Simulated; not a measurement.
# AlSi2NH3Cl at 2 levels of theory: results, times and hardware

AlSi2NH3Cl has 8 atoms, and is taken here as neutral and with spin multiplicity 1. A run at the r²SCAN-D4/def2-SVP level (101 basis functions) finished in 1.6 s, on 2 threads of an Intel Xeon Platinum 8375C (Ice Lake).

Neighbour distances include: Al–Cl 2.04 Å, Al–Si 2.49 Å, Si–N 1.69 Å, Si–H 1.48 Å. Single points, run with an electronic-structure code. Each one ran with 2 threads of an Intel Xeon Platinum 8375C (Ice Lake).

| Method | Basis | Energy (hartree) | HOMO–LUMO gap (eV) | Wall time | Notes |
| --- | --- | --- | --- | --- | --- |
| r²SCAN-D4 | def2-SVP (101 functions) | −1337.59641 | 1.47 | 1.6 s | no search from other starts |
| HF | STO-3G (44 functions) | −1320.27766 | – | 0.24 s |  |

No ratio is drawn from the two times, since the runs differ in settings.

The r²SCAN-D4/def2-SVP run was launched with `dft run input.yaml --threads 2 --pin off --max-ram 4350MiB --events-out events.jsonl --progress --plain --runs-dir runs`.

Times are wall-clock times, each measured once on a host shared with other jobs, which makes it rough. The program was a development build of December 2026, and later builds may differ in speed. Unless noted, its times include a search for a lower state from other starts. Results belong to these settings; their convergence is not shown here.
